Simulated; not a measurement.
# C4H9Br: results and run times by method

C4H9Br has 14 atoms, and is taken here with a charge of −1 and with spin multiplicity 2. A run at the B2GP-PLYP/def2-SVP level (133 basis functions) needed 18 s, on 2 threads of an AMD EPYC 7R13 (Zen 3). Every run below took under a minute.

Neighbour distances: C–Br 1.95 Å, C–C 1.51 to 1.52 Å, C–H 1.09 to 1.10 Å. Single points with forces, computed with an electronic-structure code. Settings: def2-SVP (133 functions); unrestricted. Each one ran with 2 threads of an AMD EPYC 7R13 (Zen 3).

| Method | Energy (hartree) | Wall time | Notes |
| --- | --- | --- | --- |
| r²SCAN50-D3(BJ)-ATM | −2731.34911 | 12 s |  |
| B2GP-PLYP | −2730.70094 | 18 s | 13 frozen orbitals; no search from other starts |

No cost ratio is given, since the runs differ in settings.

The B2GP-PLYP run was launched with `dft run in.yaml --threads 2 --pin off --events-out ev --progress --plain --max-ram 32768MiB --backend cpu`.

Each time is the wall time of a single run on a host shared with other jobs, which makes it rough. The program was a development build of December 2026, and later builds may differ in speed. Unless noted, its times include a search for a lower state from other starts. The results hold for the settings shown, and need not be converged.
